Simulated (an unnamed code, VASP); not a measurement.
# The cost of calculations on Rb2WBr6

The system is a crystal of composition Rb2WBr6. A run at the HSE06 level (9 atoms, 4×4×4 k mesh) took 63 s in the unnamed code, on one NVIDIA H100 GPU and 2 threads of an AMD EPYC 7R13 (Zen 3).

Cell: 9 atoms, space group Fm-3m, edges of 7.428 Å, angles of 60°, 32.20 Å³ per atom. Single points with forces, stress and bands on a path, computed with the unnamed code. Settings: a 4×4×4 k mesh; no spin polarisation.

| Method | Basis | Gap (eV) | Pressure (GPa) | Largest force (eV/Å) | Wall time | Hardware | Notes |
| --- | --- | --- | --- | --- | --- | --- | --- |
| PBE | PAW, 420 eV | none | 1.0 | 0.109 | 4.7 s | 2 threads, Arm Neoverse V2 |  |
| r²SCAN | PAW, 500 eV | none | 0.0 | 0.003 | 10 s | 2 threads, AMD EPYC 7R13 (Zen 3) | also fields on a grid |
| HSE06 | PAW, 420 eV | none | −0.1 | 0.188 | 63 s | 1 × NVIDIA H100 + 2 threads, AMD EPYC 7R13 (Zen 3) |  |

No ratio to PBE is drawn for r²SCAN or HSE06, since the runs differ in hardware or settings.

Starting cell: 9 atoms, space group Fm-3m, edges of 7.602 Å, angles of 60°, 34.51 Å³ per atom. Relaxation of the atoms, run with VASP 6.6.1. Settings: plane waves to 520 eV with PAW (Br, Rb_sv, W_sv); a 6×6×6 k mesh; no spin polarisation; r²SCAN with 1 MPI rank on an Intel Xeon (Emerald Rapids). Result: no gap.

r²SCAN includes a first step with PBE.

Each step of the r²SCAN (VASP) run was launched with `mpirun -np 1 vasp_std > vasp.out`.

Times are wall-clock times, each measured once on a shared host, where other jobs can slow it. Other jobs may have used the GPU too. The unnamed code was a development build of December 2026, and later builds may differ in speed. Results belong to these settings; their convergence is not shown here.
